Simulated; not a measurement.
# What r²SCAN and CCSD(T) cost for COSe2

COSe2 (SMILES O=C=[Se]=[Se]) has 4 atoms, and is taken here as neutral and with spin multiplicity 1. A run at the CCSD(T)/def2-TZVPP level (158 basis functions) took 88 s, on 2 threads of an Arm Neoverse V1. Every run below took under five minutes.

Neighbour distances: Se–Se 2.32 Å, C–Se 1.81 Å, C–O 1.14 Å. Single points, computed with an electronic-structure code. Each one ran with 2 threads of an Arm Neoverse V1.

| Method | Basis | Energy (hartree) | Correlation energy (hartree) | HOMO–LUMO gap (eV) | Dipole (D) | Wall time | Notes |
| --- | --- | --- | --- | --- | --- | --- | --- |
| PBE0 | def2-TZVPD (191 functions) | −4915.75655 | – | 2.75 | 3.35 | 8.1 s | also forces |
| CCSD(T) | def2-TZVPP (158 functions) | −4913.36625 | −0.94371 | – | – | 88 s | 20 frozen orbitals |

No cost ratio is given, since the runs differ in settings.

Another geometry was used too. Neighbour distances: Se–Se 2.21 Å, C–Se 1.76 Å, C–O 1.16 Å. Single point, computed with an electronic-structure code. Settings: def2-SVP (92 functions); no search from other starts. r²SCAN-D4 took 1.5 s on 2 threads of an Arm Neoverse V1. Result: energy −4915.64942 hartree.

The CCSD(T)/def2-TZVPP run was launched with `dft run input.yaml --threads 2 --pin off --max-ram 4350MiB --events-out events.jsonl --progress --plain --runs-dir runs`.

Times are wall-clock times, each measured once on a host shared with other jobs, which makes it rough. The program was a development build of December 2026, and later builds may differ in speed. Unless noted, its times include a search for a lower state from other starts. The results hold for the settings shown, and need not be converged.
